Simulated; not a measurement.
# Timings for NbAs4: PBE and r²SCAN

The system is a crystal of composition NbAs4. A run at the r²SCAN level (10 atoms, 6×6×6 k mesh) needed 49 s, on 1 thread of an Intel Xeon 6975P-C (Granite Rapids). Every run below took under five minutes.

Starting cell: 10 atoms, space group P4/nbm, edges of 6.261, 6.261 and 5.109 Å, angles of 90°, 20.03 Å³ per atom. Relaxation of cell and atoms, run with an electronic-structure code. Settings: plane waves to 420 eV with PAW; a 6×6×6 k mesh; no spin polarisation. PBE took 3.7 min on 1 thread of an Intel Xeon 6975P-C (Granite Rapids). Result: relaxed volume 20.58 Å³/atom, no gap.

Another cell: 10 atoms, space group P4/nbm, edges of 6.283, 6.283 and 5.214 Å, angles of 90°, 20.58 Å³ per atom. Single point with forces and stress, computed with an electronic-structure code. Settings: plane waves to 500 eV with PAW; a 6×6×6 k mesh; no spin polarisation. r²SCAN took 49 s on 1 thread of an Intel Xeon 6975P-C (Granite Rapids). Result: no gap, pressure −1.2 GPa, largest force 0.191 eV/Å.

The r²SCAN run was launched with `dft run input.yaml --threads 1 --pin off --max-ram 2560MiB --backend cpu --events-out ev --progress --plain --runs-dir out`.

Each time is the wall time of a single run on a host shared with other jobs, which makes it rough. The program was a development build of December 2026, and later builds may differ in speed. Results belong to these settings; their convergence is not shown here.
